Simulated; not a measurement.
# YB31N31 at 2 levels of theory: results, times and hardware

The system is a supercell of composition YB31N31 with a charge of −1 per cell. A run at the HSE06 level (63 atoms, 1×1×1 shifted k mesh) finished in 56 s, on 7 threads of an Arm Neoverse V2. Every run below took under a minute.

Cell: 63 atoms, edges of 7.212 Å, angles of 90°, 5.95 Å³ per atom. Single points with forces, populations and analysis of states, computed with an electronic-structure code. Settings: a 1×1×1 shifted k mesh; no spin polarisation; symmetry off. Each one ran with 7 threads of an Arm Neoverse V2.

| Method | Basis | Gap (eV) | Largest force (eV/Å) | Wall time |
| --- | --- | --- | --- | --- |
| r²SCAN | PAW, 500 eV | 1.37 | 0.303 | 13 s |
| HSE06 | PAW, 420 eV | 2.16 | 0.245 | 56 s |

No cost ratio is given, since the runs differ in settings.

The HSE06 run was launched with `dft run in.yaml --threads 7 --pin off --max-ram 13300MiB --runs-dir r --events-out ev --progress --plain`.

Each time is the wall time of a single run on a host shared with other jobs, which makes it rough. The times of the program are those of a development build of December 2026. Gaps lie between the cell's highest filled and lowest empty level on the k mesh. The 1×1×1 mesh is coarse, and a denser one would cost more. The results hold for the settings shown, and need not be converged.
